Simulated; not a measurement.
# Lu2OsPd at 2 levels of theory: results, times and hardware

The system is a crystal of composition Lu2OsPd. A relaxation of cell and atoms at the r²SCAN level (4 atoms, 12×12×12 k mesh) needed 61 s, on 1 thread of an AMD EPYC 9R45 (Zen 5). Every run below took under five minutes.

Starting cell: 4 atoms, space group Fm-3m, edges of 4.793 Å, angles of 60°, 19.47 Å³ per atom. Relaxations of cell and atoms, run with an electronic-structure code. Settings: a 12×12×12 k mesh; no spin polarisation.

| Method | Basis | Relaxed volume (Å³/atom) | Gap (eV) | Wall time | Hardware |
| --- | --- | --- | --- | --- | --- |
| PBE | PAW, 420 eV | 19.37 | none | 95 s | 1 thread, Arm Neoverse V1 |
| r²SCAN | PAW, 500 eV | 18.91 | none | 61 s | 1 thread, AMD EPYC 9R45 (Zen 5) |

No ratio is drawn from the two times, since the runs differ in hardware and settings.

The r²SCAN run was launched with `dft run input.yaml --threads 1 --pin off --max-ram 2560MiB --backend cpu --events-out ev --progress --plain --runs-dir out`.

Each time is the wall time of a single run on a shared host, where other jobs can slow it. The times of the program are those of a development build of December 2026. The results hold for the settings shown, and need not be converged.
